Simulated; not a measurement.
# The cost of calculations on Ta3Sn

The system is a crystal of composition Ta3Sn. A relaxation of cell and atoms at the r²SCAN level (4 atoms, 12×12×12 k mesh) took 78 s, on 1 thread of an Intel Xeon Platinum 8175M (Skylake). Every run below took under five minutes.

Starting cell: 4 atoms, space group Fm-3m, edges of 4.719 Å, angles of 60°, 18.58 Å³ per atom. Relaxation of cell and atoms, run with an electronic-structure code. Settings: plane waves to 500 eV with PAW; a 12×12×12 k mesh; no spin polarisation. r²SCAN took 78 s on 1 thread of an Intel Xeon Platinum 8175M (Skylake). Result: relaxed volume 18.57 Å³/atom, no gap.

Starting cell: 4 atoms, space group Fm-3m, edges of 4.487 Å, angles of 60°, 15.96 Å³ per atom. Relaxation of cell and atoms, run with an electronic-structure code. Settings: plane waves to 420 eV with PAW; a 6×6×6 k mesh; no spin polarisation. PBEsol took 10 s on 1 thread of an Arm Neoverse V1. Result: relaxed volume 18.26 Å³/atom, no gap.

The r²SCAN run was launched with `dft run input.yaml --threads 1 --pin off --max-ram 2560MiB --backend cpu --events-out ev --progress --plain --runs-dir out`.

Each time is the wall time of a single run on a host shared with other jobs, which makes it rough. The times of the program are those of a development build of December 2026. Results belong to these settings; their convergence is not shown here.
